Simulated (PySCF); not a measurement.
# Timings for C6H6F2O2: OLYP and PBE0

C6H6F2O2 (SMILES COc1ccc(C(F)F)o1) has 16 atoms, and is taken here as neutral and with spin multiplicity 1. An NMR calculation at the PBE0/pcSseg-1 level (200 basis functions) finished in 47 s in PySCF, on 1 thread of an Arm Neoverse N1. Every run below took under a minute.

Neighbour distances: C–F 1.36 Å, C–O 1.33 to 1.42 Å, C–C 1.36 to 1.49 Å, C–H 1.07 to 1.10 Å. NMR calculations, run with PySCF 2.14.0 (with in-house routines). Settings: density fitting.

| Method | Basis | Mean C shielding (ppm) | Mean H shielding (ppm) | HOMO–LUMO gap (eV) | Wall time | Hardware |
| --- | --- | --- | --- | --- | --- | --- |
| OLYP | def2-SVP (170 functions) | 86.0 | 26.77 | 4.25 | 34 s | 1 thread, Arm Neoverse V1 |
| PBE0 | pcSseg-1 (200 functions) | 70.6 | 26.38 | 6.19 | 47 s | 1 thread, Arm Neoverse N1 |

No ratio is drawn from the two times, since the runs differ in hardware and settings.

Each time is the wall time of a single run on a shared host, where other jobs can slow it. The results hold for the settings shown, and need not be converged.
